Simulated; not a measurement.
# Mg11HfO12 at 2 levels of theory: results, times and hardware

The system is a supercell of composition Mg11HfO12. A run at the HSE06 level (24 atoms, 1×1×1 shifted k mesh) finished in 13 s, on one NVIDIA H100 GPU and 4 threads of an AMD EPYC 7R13 (Zen 3). Every run below took under a minute.

Cell: 24 atoms, edges of 5.960, 5.960 and 8.940 Å, angles of 60°, 9.36 Å³ per atom. Single points with forces, populations and analysis of states, computed with an electronic-structure code. Settings: a 1×1×1 shifted k mesh; spin-polarised; symmetry off.
- r²SCAN (plane waves to 500 eV with PAW): 22 s on 4 threads of an AMD EPYC 7R13 (Zen 3); gap 0.78 eV, largest force 0.813 eV/Å, net moment 2.00 μB
- HSE06 (plane waves to 420 eV with PAW): 13 s on one NVIDIA H100 GPU and 4 threads of an AMD EPYC 7R13 (Zen 3); gap 1.31 eV, largest force 0.678 eV/Å, net moment 2.00 μB

No cost ratio is given, since the runs differ in hardware and settings. At one k point in this cell, the results of HSE06 may be off. The forces show that the atoms are well away from equilibrium.

The HSE06 run was launched with `dft run in.yaml --threads 4 --pin off --max-ram 61750MiB --runs-dir r --events-out ev --progress --plain --backend cuda --devices 0, --max-vram 37GiB`.

Each time is the wall time of a single run on a host shared with other jobs, which makes it rough. Other jobs may have used the GPU too. The program was a development build of December 2026, and later builds may differ in speed. With spin, its times can include a search for a lower state. Gaps lie between the cell's highest filled and lowest empty level on the k mesh. The 1×1×1 mesh is coarse, and a denser one would cost more. Results belong to these settings; their convergence is not shown here.
